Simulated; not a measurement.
# What PBEsol and HSE06 cost for RbCl

The system is a periodic cell of composition RbCl. A run at the HSE06 level (64 atoms, 1×1×1 k mesh) finished in 8.5 min, on 7 threads of an Arm Neoverse V2. Every run below took under ten minutes.

Cell: 64 atoms, space group Fm-3m, edges of 13.093 Å, angles of 90°, 35.07 Å³ per atom. Single points with forces, populations and analysis of states, run with an electronic-structure code. Settings: no spin polarisation.
- PBEsol (plane waves to 420 eV with PAW; 1×1×1 shifted mesh; symmetry off; also stress): 9.9 s on one NVIDIA GB300 GPU and 8 threads of an Arm Neoverse V2; gap 5.32 eV
- r²SCAN (plane waves to 500 eV with PAW; 1×1×1 shifted mesh; symmetry off): 13 s on one NVIDIA GB300 GPU and 8 threads of an Arm Neoverse V2; gap 6.07 eV
- HSE06 (plane waves to 420 eV with PAW; 1×1×1 mesh): 8.5 min on 7 threads of an Arm Neoverse V2; gap 6.35 eV
- HSE06 (plane waves to 420 eV with PAW; 1×1×1 shifted mesh; symmetry off): 41 s on one NVIDIA GB300 GPU and 8 threads of an Arm Neoverse V2; gap 6.78 eV

No ratio to PBEsol is drawn for r²SCAN, HSE06 (CPU) or HSE06 (GPU), since the runs differ in hardware or settings. From PBEsol to HSE06 (GPU) the gap goes from 5.32 to 6.78 eV.

The HSE06 (CPU) run was launched with `dft run in.yaml --threads 7 --pin off --max-ram 13300MiB --runs-dir r --events-out ev --progress --plain`.

Each time is the wall time of a single run on a shared host, where other jobs can slow it. Other jobs may have used the GPU too. The program was a development build of December 2026, and later builds may differ in speed. Gaps are read on the k mesh, which can miss the band edges. Results belong to these settings; their convergence is not shown here.
